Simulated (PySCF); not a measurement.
# What ωB97X-D and PBE0 cost for C2H11N3Si3

C2H11N3Si3 (SMILES C=C[SiH]1N[SiH2]N[SiH2]N1) has 19 atoms, and is taken here as neutral and with spin multiplicity 1. An NMR calculation at the PBE0/pcSseg-1 level (212 basis functions) needed 33 s in PySCF, on 1 thread of an Arm Neoverse V2.

Neighbour distances include: Si–N 1.73 to 1.75 Å, Si–C 1.87 Å, C–C 1.34 Å, Si–H 1.50 Å. NMR calculations, run with PySCF 2.14.0 (with in-house routines). Settings: pcSseg-1 (212 functions); density fitting. Hardware for each run: 1 thread of an Arm Neoverse V2.

| Method | Mean C shielding (ppm) | Mean H shielding (ppm) | HOMO–LUMO gap (eV) | Wall time | Notes |
| --- | --- | --- | --- | --- | --- |
| PBE0 | 38.0 | 27.04 | 6.62 | 33 s | also field gradients |
| ωB97X-D | 37.8 | 27.24 | 10.34 | 37 s |  |

No cost ratio is given, since the runs differ in settings.

Each time is the wall time of a single run on a shared host, where other jobs can slow it. Results belong to these settings; their convergence is not shown here.
